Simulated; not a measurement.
# Timings for MgMn2P2H2O10: PBE and r²SCAN

The system is a periodic cell of composition MgMn2P2H2O10. A run at the r²SCAN level (17 atoms, 5×5×4 k mesh) took 6.2 min, on 2 threads of an Intel Xeon Platinum 8259CL (Cascade Lake). Every run below took under ten minutes.

Cell: 17 atoms, space group P1, edges of 5.208, 5.559 and 7.299 Å, angles of 109.7°, 105.1° and 100.7°, 10.78 Å³ per atom. Single points with forces, stress, populations and field gradients, run with an electronic-structure code. Settings: a 5×5×4 k mesh; spin-polarised. Each one ran with 2 threads of an Intel Xeon Platinum 8259CL (Cascade Lake).

| Method | Basis | Gap (eV) | Pressure (GPa) | Largest force (eV/Å) | Net moment (μB) | Wall time | Notes |
| --- | --- | --- | --- | --- | --- | --- | --- |
| PBE | PAW, 420 eV | 0.11 | −1.0 | 0.742 | 8.00 | 3.5 min |  |
| r²SCAN | PAW, 500 eV | 0.40 | −6.4 | 0.531 | 8.00 | 6.2 min | also fields on a grid |

No ratio is drawn from the two times, since the runs differ in settings. The forces show that the atoms are well away from equilibrium.

The r²SCAN run was launched with `dft run input.yaml --threads 2 --pin off --max-ram 5120MiB --backend cpu --events-out ev --progress --plain --runs-dir out`.

Each time is the wall time of a single run on a host shared with other jobs, which makes it rough. The program was a development build of December 2026, and later builds may differ in speed. With spin, its times can include a search for a lower state. Gaps are read on the k mesh, which can miss the band edges. The results hold for the settings shown, and need not be converged.
